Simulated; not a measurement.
# The cost of calculations on CH3AlCa

CH3AlCa has 6 atoms, and is taken here as neutral and with spin multiplicity 1. A run at the CCSD(T)/def2-TZVPP level (151 basis functions) finished in 23 s, on 2 threads of an Intel Xeon at 2.7 GHz.

Neighbour distances: Ca–Al 3.62 Å, Al–C 1.99 Å, C–H 1.10 Å. Single points, computed with an electronic-structure code. Each one ran with 2 threads of an Intel Xeon at 2.7 GHz.

| Method | Basis | Energy (hartree) | Correlation energy (hartree) | HOMO–LUMO gap (eV) | Dipole (D) | Wall time | Notes |
| --- | --- | --- | --- | --- | --- | --- | --- |
| PBE0 | def2-TZVPD (143 functions) | −959.54582 | – | 2.32 | 1.01 | 2.6 s | also forces |
| CCSD(T) | def2-TZVPP (151 functions) | −958.77766 | −0.51277 | – | – | 23 s | 11 frozen orbitals |

No ratio is drawn from the two times, since the runs differ in settings.

Another geometry was used too. Neighbour distances: Ca–Al 2.83 Å, Al–C 2.06 Å, C–H 1.10 to 1.11 Å. Single point, run with an electronic-structure code. Settings: def2-SVP (71 functions); no search from other starts. r²SCAN-D4 took 1.6 s on 2 threads of an Intel Xeon at 2.7 GHz. Result: energy −959.56011 hartree.

The CCSD(T)/def2-TZVPP run was launched with `dft run input.yaml --threads 2 --pin off --max-ram 4350MiB --events-out events.jsonl --progress --plain --runs-dir runs`.

Times are wall-clock times, each measured once on a shared host, where other jobs can slow it. The times of the program are those of a development build of December 2026. Unless noted, its times include a search for a lower state from other starts. Results belong to these settings; their convergence is not shown here.
